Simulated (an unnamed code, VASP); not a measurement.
# The cost of calculations on Cd4Zn6Se10

The system is an interface cell of composition Cd4Zn6Se10. A run at the HSE06 level (20 atoms, 4×4×1 k mesh) took 32 s in the unnamed code, on one NVIDIA H100 GPU and 4 threads of an AMD EPYC 7R13 (Zen 3).

Cell: 20 atoms, edges of 4.299, 4.299 and 27.328 Å, angles of 90°. Single points with forces, populations, fields on a grid and analysis of states, run with the unnamed code. Settings: a 4×4×1 k mesh; no spin polarisation. Each one ran with one NVIDIA H100 GPU and 4 threads of an AMD EPYC 7R13 (Zen 3).
- r²SCAN (plane waves to 500 eV with PAW): 4.1 s; gap 1.21 eV, largest force 0.051 eV/Å
- HSE06 (plane waves to 420 eV with PAW): 32 s; gap 1.69 eV, largest force 0.038 eV/Å

No ratio is drawn from the two times, since the runs differ in settings.

The cell is the same as above. Single points with forces, stress and fields on a grid, run with VASP 6.6.1. Settings: no spin polarisation. Each one ran with 1 MPI rank on an Intel Xeon.
- PBEsol (plane waves to 400 eV with PAW (Cd, Se, Zn); 6×6×1 mesh): gap 0.59 eV, largest force 0.021 eV/Å
- r²SCAN (plane waves to 440 eV with PAW (Cd, Se, Zn); 4×4×1 mesh): gap 1.21 eV, largest force 0.072 eV/Å

The HSE06 run was launched with `dft run in.yaml --threads 4 --pin off --max-ram 38950MiB --runs-dir r --events-out ev --progress --plain --backend cuda --devices 0, --max-vram 37GiB`.

Each time is the wall time of a single run on a host shared with other jobs, which makes it rough. Other jobs may have used the GPU too. The times of the unnamed code are those of a development build of December 2026. Gaps lie between the cell's highest filled and lowest empty level on the k mesh. Results belong to these settings; their convergence is not shown here.
